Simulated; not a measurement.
# Timings for CoH8O4F2: PBE, MP2 and more

CoH8O4F2 has 15 atoms, and is taken here as neutral and with spin multiplicity 2. A run at the MP2/def2-TZVP level (279 basis functions) took 42 s, on 4 threads of an Arm Neoverse V1, building on an earlier run.

Neighbour distances: Co–F 1.90 Å, Co–O 2.12 to 2.19 Å, O–H 0.97 to 0.99 Å. Single points, run with an electronic-structure code. Settings: unrestricted; no search from other starts; started from an earlier run. Hardware for each run: 4 threads of an Arm Neoverse V1.

| Method | Basis | Energy (hartree) | Correlation energy (hartree) | Wall time | Notes |
| --- | --- | --- | --- | --- | --- |
| LDA | def2-TZVP (279 functions) | −1882.52598 | – | 11 s |  |
| PBE-D4 | def2-TZVP (279 functions) | −1887.79225 | – | 20 s |  |
| r²SCAN-D4 | def2-TZVP (279 functions) | −1888.30186 | – | 43 s |  |
| HF | STO-3G (56 functions) | −1862.25055 | – | 2.3 s |  |
| B3LYP-D4 | def2-TZVP (279 functions) | −1888.59313 | – | 46 s |  |
| HSE06-D4 | def2-TZVP (279 functions) | −1887.75915 | – | 47 s |  |
| PBE0-D4 | def2-TZVP (279 functions) | −1887.78772 | – | 47 s |  |
| MP2 | def2-TZVP (279 functions) | −1886.74497 | −2.03903 | 42 s | 11 frozen orbitals |

No ratio to PBE-D4/def2-TZVP is drawn for the higher levels, because of a start from an earlier run. ⟨S²⟩ of the unrestricted determinant reaches 2.59, against 0.75 for a pure spin state.

The MP2/def2-TZVP run was launched with `dft run in.yaml --threads 4 --pin off --events-out ev --progress --plain --max-ram 8704MiB`.

Each time is the wall time of a single run on a shared host, where other jobs can slow it. The program was a development build of December 2026, and later builds may differ in speed. The results hold for the settings shown, and need not be converged.
